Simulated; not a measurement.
# C3H4Al at 3 levels of theory: results, times and hardware

C3H4Al has 8 atoms, and is taken here with a charge of +1 and with spin multiplicity 1. A run at the CCSD(T)/def2-TZVP level (154 basis functions) needed 25 s, on 2 threads of an Intel Xeon at 2.5 GHz (Skylake/Cascade Lake).

Neighbour distances: Al–C 2.29 Å, C–C 1.25 to 1.44 Å, C–H 1.10 to 1.11 Å. Single points, computed with an electronic-structure code. Hardware for each run: 2 threads of an Intel Xeon at 2.5 GHz (Skylake/Cascade Lake).
- PBE0 (def2-TZVPD, 190 functions; also forces): 8.4 s; energy −358.61071 hartree, HOMO–LUMO gap 5.15 eV
- CCSD(T) (def2-TZVP, 154 functions; 8 frozen orbitals): 25 s; energy −358.16590 hartree, correlation energy −0.57129 hartree

No ratio is drawn from the two times, since the runs differ in settings.

Another geometry was used too. Neighbour distances: Al–C 2.13 Å, C–C 1.24 to 1.41 Å, C–H 1.08 to 1.09 Å. Single point, computed with an electronic-structure code. Settings: def2-SVP (80 functions); no search from other starts. r²SCAN-D4 took 2.2 s on 2 threads of an Intel Xeon at 2.5 GHz (Skylake/Cascade Lake). Result: energy −358.54994 hartree.

The CCSD(T)/def2-TZVP run was launched with `dft run input.yaml --threads 2 --pin off --max-ram 4350MiB --events-out events.jsonl --progress --plain --runs-dir runs`.

Each time is the wall time of a single run on a shared host, where other jobs can slow it. The program was a development build of December 2026, and later builds may differ in speed. Unless noted, its times include a search for a lower state from other starts. The results hold for the settings shown, and need not be converged.
